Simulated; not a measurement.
# The cost of calculations on Si2HO2ClF

Si2HO2ClF has 7 atoms, and is taken here as neutral and with spin multiplicity 2. A run at the CCSD(T)/def2-SVP level (101 basis functions) took 18 s, on 2 threads of an Intel Xeon Platinum 8488C (Sapphire Rapids). Every run below took under a minute.

Neighbour distances include: Si–Cl 2.07 Å, Si–Si 2.42 Å, Si–F 1.61 Å, Si–O 1.69 to 1.71 Å. Single points, computed with an electronic-structure code. Settings: unrestricted. Each run used 2 threads of an Intel Xeon Platinum 8488C (Sapphire Rapids).
- PBE0 (def2-SVPD, 152 functions; also forces): 6.3 s; energy −1289.15149 hartree, dipole 0.47 D
- MP2 (def2-TZVPP, 233 functions; 18 frozen orbitals): 7.5 s; energy −1288.62093 hartree, correlation energy −1.10171 hartree
- CCSD(T) (def2-SVP, 101 functions; 18 frozen orbitals): 18 s; energy −1287.69116 hartree, correlation energy −0.88540 hartree

No ratio to PBE0/def2-SVPD is drawn for MP2/def2-TZVPP or CCSD(T)/def2-SVP, since the runs differ in settings.

Another geometry was used too. Neighbour distances include: Si–Cl 1.98 Å, Si–Si 2.41 Å, Si–F 1.59 Å, Si–O 1.66 to 1.69 Å. Single point, run with an electronic-structure code. Settings: def2-SVP (101 functions); unrestricted; no search from other starts. r²SCAN-D4 took 2.2 s on 2 threads of an Intel Xeon Platinum 8488C (Sapphire Rapids). Result: energy −1289.57229 hartree.

The CCSD(T)/def2-SVP run was launched with `dft run input.yaml --threads 2 --pin off --max-ram 4350MiB --events-out events.jsonl --progress --plain --runs-dir runs`.

Times are wall-clock times, each measured once on a shared host, where other jobs can slow it. The times of the program are those of a development build of December 2026. Unless noted, its times include a search for a lower state from other starts. Results belong to these settings; their convergence is not shown here.
